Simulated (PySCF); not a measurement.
# C7H6ClOP: results and run times by method

C7H6ClOP (SMILES Cc1cc(Cl)pc(C=O)c1) has 16 atoms, and is taken here as neutral and with spin multiplicity 1. An NMR calculation at the PBE0/pcSseg-1 level (214 basis functions) needed 43 s in PySCF, on 1 thread of an Arm Neoverse V1. Every run below took under five minutes.

Neighbour distances include: C–Cl 1.74 Å, C–P 1.75 Å, C–O 1.21 Å, C–C 1.39 to 1.50 Å. NMR calculations, computed with PySCF 2.14.0 (with in-house routines). Settings: pcSseg-1 (214 functions); density fitting. Each run used 1 thread of an Arm Neoverse V1.
- PBE: 59 s; mean C shielding 38.3 ppm, mean H shielding 25.57 ppm, HOMO–LUMO gap 2.77 eV
- PBE0 (continuum solvent, benzene): 43 s; mean C shielding 39.9 ppm, mean H shielding 25.47 ppm, HOMO–LUMO gap 4.79 eV

No ratio is drawn from the two times, since the runs differ in settings.

Times are wall-clock times, each measured once on a shared host, where other jobs can slow it. Results belong to these settings; their convergence is not shown here.
